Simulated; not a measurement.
Si2H5O2Br at 11 levels of theory: results, times and hardware

Si2H5O2Br (SMILES O[Si](O)([SiH3])Br) has 10 atoms, and is taken here as neutral and with spin multiplicity 1. A run at the CCSD(T)/def2-TZVPP level (264 basis functions) finished in 67 s, on 4 threads of an Intel Xeon 6975P-C (Granite Rapids). Every run below took under five minutes.

Neighbour distances include: Si–Br 2.25 Å, Si–Si 2.33 Å, Si–O 1.63 to 1.64 Å, Si–H 1.48 to 1.49 Å. Single points, computed with an electronic-structure code. Hardware for each run: 4 threads of an Intel Xeon 6975P-C (Granite Rapids).

Method     Basis                       Energy (hartree)  Correlation energy (hartree)  HOMO–LUMO gap (eV)  Dipole (D)  Wall time  Notes
LDA        def2-TZVPP (264 functions)  −3299.86511       –                             5.95                –           0.90 s
BLYP-D4    def2-TZVPP (264 functions)  −3306.84786       –                             6.05                –           1.3 s
B97M-V     def2-TZVPP (264 functions)  −3306.18391       –                             6.53                –           4.9 s
r²SCAN-D4  def2-TZVPP (264 functions)  −3306.70414       –                             6.60                1.21        2.7 s      also forces
BHLYP-D4   def2-TZVPP (264 functions)  −3306.77435       –                             10.11               –           2.6 s
HSE06-D4   def2-TZVPP (264 functions)  −3306.12973       –                             7.31                –           2.6 s
PBE0-D4    def2-TZVPP (264 functions)  −3306.14570       –                             8.08                –           2.3 s
PBE-QIDH   def2-TZVPP (264 functions)  −3305.64242       –                             –                   –           4.1 s      21 frozen orbitals
MP2        def2-QZVPP (493 functions)  −3304.62298       −1.37494                      –                   –           16 s       21 frozen orbitals
RPA@PBE    def2-TZVPP (264 functions)  −3304.68804       −1.58842                      –                   –           3.3 s      21 frozen orbitals
CCSD(T)    def2-TZVPP (264 functions)  −3304.24344       −1.07039                      –                   –           67 s       21 frozen orbitals

At the same numerical settings on the same kind of machine, PBE-QIDH/def2-TZVPP took about 3.2 times as long as BLYP-D4/def2-TZVPP, RPA@PBE/def2-TZVPP about 2.5 times and CCSD(T)/def2-TZVPP about 52 times. No ratio to BLYP-D4/def2-TZVPP is drawn for r²SCAN-D4/def2-TZVPP or MP2/def2-QZVPP, since the runs differ in settings.

The CCSD(T)/def2-TZVPP run was launched with:
    dft run in.yaml --threads 4 --pin off --events-out ev --progress --plain --max-ram 10444MiB

Times are wall-clock times, each measured once on a host shared with other jobs, which makes it rough. The times of the program are those of a development build of December 2026. Unless noted, its times include a search for a lower state from other starts. Results belong to these settings; their convergence is not shown here.
